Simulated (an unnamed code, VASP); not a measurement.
# Be12SeS11 at 2 levels of theory: results, times and hardware

The system is an interface cell of composition Be12SeS11. A run at the HSE06 level (24 atoms, 4×4×1 k mesh) needed 14 min in VASP, on one NVIDIA H100 GPU and 4 MPI ranks on an AMD EPYC 7R13 (Zen 3).

Cell: 24 atoms, edges of 3.421, 3.421 and 33.754 Å, angles of 90°, 90° and 120°. Single point with forces, stress and fields on a grid, run with VASP 6.6.1. Settings: plane waves to 520 eV with PAW (Be, S, Se); a 4×4×1 k mesh; no spin polarisation. HSE06 (PRECFOCK = Fast) took 14 min on one NVIDIA H100 GPU and 4 MPI ranks on an AMD EPYC 7R13 (Zen 3). Result: gap 3.14 eV, largest force 0.070 eV/Å.

The time of HSE06 includes a first step with PBE, which took 33 s. A busy host probably lengthened the run of HSE06.

Another structure of this composition, at the start: 24 atoms, edges of 3.421, 3.421 and 33.812 Å, angles of 90°, 90° and 120°. Relaxation of the atoms and part of the cell, computed with the unnamed code. Further output: populations. Settings: plane waves to 420 eV with PAW; a 6×6×1 k mesh; no spin polarisation; PBEsol. Result: gap 2.10 eV.

Each step of the HSE06 run was launched with `mpirun -np 4 vasp_std > vasp.out`.

Times are wall-clock times, each measured once on a shared host, where other jobs can slow it. Other jobs may have used the GPU too. The unnamed code was a development build of December 2026. Gaps lie between the cell's highest filled and lowest empty level on the k mesh. Results belong to these settings; their convergence is not shown here.
